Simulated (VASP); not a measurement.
Mg8Te8: results and run times by method

The system is a slab of composition Mg8Te8. A run at the HSE06 level (16 atoms, 4×3×1 k mesh) finished in 11 min in VASP, on one NVIDIA H100 GPU and 4 MPI ranks on an AMD EPYC 7R13 (Zen 3).

Cell: 16 atoms, edges of 4.553, 6.439 and 28.935 Å, angles of 90°. Single points with forces, stress and fields on a grid, computed with VASP 6.6.1. Settings: plane waves to 520 eV with PAW (Mg, Te); no spin polarisation.

Method  k mesh  Gap (eV)  Largest force (eV/Å)  Wall time  Hardware                                                 Notes
PBEsol  6×4×1   2.44      0.029                 14 min     1 MPI rank, Intel Xeon Platinum 8488C (Sapphire Rapids)
HSE06   4×3×1   3.28      0.080                 11 min     1 × NVIDIA H100 + 4 MPI ranks, AMD EPYC 7R13 (Zen 3)     PRECFOCK = Fast

No ratio is drawn from the two times, since the runs differ in hardware and settings. The time of HSE06 includes a first step with PBE, which took 86 s. A busy host probably lengthened the run of HSE06.

Each step of the HSE06 run was launched with:
    mpirun -np 4 vasp_std > vasp.out

Each time is the wall time of a single run on a host shared with other jobs, which makes it rough. Other jobs may have used the GPU too. Gaps lie between the cell's highest filled and lowest empty level on the k mesh. Results belong to these settings; their convergence is not shown here.
